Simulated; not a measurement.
# How long does PBE0 take for CH3Bi?

CH3Bi has 5 atoms, and is taken here with a charge of +1 and with spin multiplicity 4, which need not be its ground state. A run at the PBE0-D4/def2-SVP level (55 basis functions) finished in 2.7 s, on 2 threads of an Intel Xeon at 2.5 GHz (Skylake/Cascade Lake).

Neighbour distances: C–Bi 2.59 Å, C–H 1.09 Å. Single points, computed with an electronic-structure code. Settings: unrestricted; core potential. Hardware for each run: 2 threads of an Intel Xeon at 2.5 GHz (Skylake/Cascade Lake).

| Method | Basis | Energy (hartree) | Wall time | Notes |
| --- | --- | --- | --- | --- |
| LDA | def2-TZVPP | −253.50582 | 1.8 s |  |
| PBE-D4 | def2-TZVPP | −254.16964 | 3.1 s |  |
| r²SCAN-D4 | def2-TZVPP | −254.28071 | 5.8 s |  |
| B3LYP-D4 | def2-TZVPP | −254.28327 | 3.9 s |  |
| PBE0-D4 | def2-SVP (55 functions) | −254.10274 | 2.7 s |  |
| ωB97M-V | def2-TZVPP | −254.10432 | 12 s |  |
| B2PLYP | def2-TZVPP | −253.93526 | 6.8 s | 5 frozen orbitals |

No ratio to PBE-D4/def2-TZVPP is drawn for the higher levels, because of different settings or searches for a lower state.

The PBE0-D4/def2-SVP run was launched with `dft run input.yaml --threads 2 --pin off --max-ram 5120MiB --backend cpu --events-out ev --progress --plain --runs-dir out`.

Each time is the wall time of a single run on a shared host, where other jobs can slow it. The times of the program are those of a development build of December 2026. Unless noted, its times include a search for a lower state from other starts. Results belong to these settings; their convergence is not shown here.
